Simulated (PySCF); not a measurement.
# How long does TPSSh take for FeF2?

FeF2 has 3 atoms, and is taken here with a charge of +1 and with spin multiplicity 4, which need not be its ground state. A run at the TPSSh-D3(BJ)/ma-def2-SVP level (71 basis functions) needed 69 s in PySCF, on 1 thread of an Arm Neoverse V1. Every run below took under five minutes.

Neighbour distances: Fe–F 1.74 Å. Single points, run with PySCF 2.14.0 (with in-house routines). Settings: ma-def2-SVP (71 functions); unrestricted; density fitting. Each run used 1 thread of an Arm Neoverse V1.
- TPSSh-D3(BJ): 69 s; energy −1462.75864 hartree
- ωB97X-D3(BJ): 29 s; energy −1462.68585 hartree

No ratio is drawn from the two times, since the runs differ in settings. ⟨S²⟩ of the unrestricted determinant reaches 4.11, against 3.75 for a pure spin state.

Each time is the wall time of a single run on a host shared with other jobs, which makes it rough. The results hold for the settings shown, and need not be converged.
